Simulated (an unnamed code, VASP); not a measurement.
# The cost of calculations on RuTe2

The system is a crystal of composition RuTe2. A run at the HSE06 level (6 atoms, 4×2×4 k mesh) needed 2.0 min in the unnamed code, on 4 threads of an Arm Neoverse V2.

Cell: 6 atoms, space group Pnnm, edges of 5.332, 6.441 and 4.040 Å, angles of 90°, 23.12 Å³ per atom. Single points with forces, stress and bands on a path, computed with the unnamed code. Settings: no spin polarisation. Hardware for each run: 4 threads of an Arm Neoverse V2.

| Method | Basis | k mesh | Gap (eV) | Pressure (GPa) | Largest force (eV/Å) | Wall time | Notes |
| --- | --- | --- | --- | --- | --- | --- | --- |
| PBE | PAW, 420 eV | 6×4×6 | 0.28 | 1.5 | 0.094 | 11 s |  |
| r²SCAN | PAW, 500 eV | 6×4×6 | 0.53 | 0.0 | 0.002 | 16 s | also fields on a grid |
| HSE06 | PAW, 420 eV | 4×2×4 | 1.19 | −2.6 | 0.233 | 2.0 min | also fields on a grid |
| PBE0 | PAW, 420 eV | 4×2×4 | 1.87 | −2.6 | 0.268 | 2.0 min | also fields on a grid |

No ratio to PBE is drawn for r²SCAN, HSE06 or PBE0, since the runs differ in settings.

Starting cell: 6 atoms, space group Pnnm, edges of 5.292, 6.404 and 4.012 Å, angles of 90°, 22.66 Å³ per atom. Relaxations of cell and atoms, computed with the unnamed code. Settings: a 6×4×6 k mesh; no spin polarisation. Hardware for each run: 2 threads of an Intel Xeon 6975P-C (Granite Rapids).

| Method | Basis | Relaxed volume (Å³/atom) | Gap (eV) | Wall time |
| --- | --- | --- | --- | --- |
| PBE | PAW (an earlier set), 420 eV | 23.44 | 0.28 | 52 s |
| r²SCAN | PAW (an earlier set), 500 eV | 23.13 | 0.53 | 78 s |

No cost ratio is given, since the runs differ in settings.

The cell is the same as at the start just above. Single points with forces and stress, computed with VASP 6.6.1.

| Method | Basis | k mesh | Gap (eV) | Pressure (GPa) | Largest force (eV/Å) | Hardware | Notes |
| --- | --- | --- | --- | --- | --- | --- | --- |
| PBE+U | PAW (Ru_pv, Te), 500 eV | 4×3×5 | 0.73 | 4.6 | 0.119 | 1 MPI rank, Intel Xeon Platinum 8375C (Ice Lake) | U = 4 eV on Ru; spin-polarised; also populations |
| r²SCAN | PAW (Ru_pv, Te), 520 eV | 4×4×4 | 0.72 | 2.3 | 0.101 | 1 MPI rank, AMD EPYC 9R45 (Zen 5) | no spin polarisation |
| HSE06 | PAW (Ru_pv, Te), 450 eV | 2×2×3 | 1.64 | −0.9 | 0.180 | 1 MPI rank, AMD EPYC 7R43 (Zen 3) | PRECFOCK = Fast; spin-polarised; also populations |

The HSE06 (unnamed code) run was launched with `dft run input.yaml --threads 4 --pin off --max-ram 5529MiB --backend cpu --events-out ev --progress --plain --runs-dir out`.

Times are wall-clock times, each measured once on a shared host, where other jobs can slow it. The times of the unnamed code are those of a development build of December 2026. Gaps are read on the k mesh, which can miss the band edges. The results hold for the settings shown, and need not be converged.
